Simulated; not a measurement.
# What PBE and r²SCAN cost for RhIn2

The system is a crystal of composition RhIn2. A run at the r²SCAN level (3 atoms, 12×12×12 k mesh) needed 37 s, on 1 thread of an Intel Xeon 6975P-C (Granite Rapids). Every run below took under a minute.

Cell: 3 atoms, space group Fm-3m, edges of 4.519 Å, angles of 60°, 21.75 Å³ per atom. Single points with forces and stress, run with an electronic-structure code. Settings: no spin polarisation. Each run used 1 thread of an Intel Xeon 6975P-C (Granite Rapids).

| Method | Basis | k mesh | Gap (eV) | Pressure (GPa) | Wall time | Notes |
| --- | --- | --- | --- | --- | --- | --- |
| PBE | PAW, 420 eV | 6×6×6 | none | −0.1 | 0.89 s |  |
| PBEsol | PAW, 420 eV | 12×12×12 | none | −4.7 | 22 s | also bands on a path, DOS, Bader charges and populations |
| r²SCAN | PAW, 500 eV | 12×12×12 | none | −3.2 | 37 s | also bands on a path, DOS, Bader charges, populations and fields on a grid |

No ratio to PBE is drawn for r²SCAN, since the runs differ in settings.

The r²SCAN run was launched with `dft run input.yaml --threads 1 --pin off --max-ram 3072MiB --backend cpu --events-out ev --progress --plain --runs-dir out`.

Times are wall-clock times, each measured once on a host shared with other jobs, which makes it rough. The program was a development build of December 2026, and later builds may differ in speed. The results hold for the settings shown, and need not be converged.
